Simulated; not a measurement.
# What PBE and CCSD(T) cost for CH3FSi2

CH3FSi2 has 7 atoms, and is taken here as neutral and with spin multiplicity 1. A run at the CCSD(T)/def2-TZVPP level (188 basis functions) took 30 s, on 2 threads of an Intel Xeon Platinum 8488C (Sapphire Rapids).

Neighbour distances: Si–F 1.60 Å, Si–C 1.64 to 1.81 Å, Si–H 1.48 Å. Single points, computed with an electronic-structure code. Settings: def2-TZVPP (188 functions). Each one ran with 2 threads of an Intel Xeon Platinum 8488C (Sapphire Rapids).
- PBE-D4: 1.3 s; energy −718.30745 hartree
- r²SCAN-D4: 2.5 s; energy −718.63021 hartree
- B3LYP-D4: 1.8 s; energy −718.80073 hartree
- PBE0-D4: 1.9 s; energy −718.35573 hartree, HOMO–LUMO gap 3.94 eV
- ωB97M-V: 5.0 s; energy −718.65928 hartree
- CCSD(T) (12 frozen orbitals): 30 s; energy −717.62468 hartree, correlation energy −0.70561 hartree

At the same numerical settings on the same kind of machine, r²SCAN-D4 took about 1.9 times as long as PBE-D4, ωB97M-V about 3.8 times and CCSD(T) about 23 times.

The CCSD(T) run was launched with `dft run in.yaml --threads 2 --pin off --events-out ev --progress --plain --max-ram 4352MiB`.

Each time is the wall time of a single run on a host shared with other jobs, which makes it rough. The times of the program are those of a development build of December 2026. Unless noted, its times include a search for a lower state from other starts. Results belong to these settings; their convergence is not shown here.
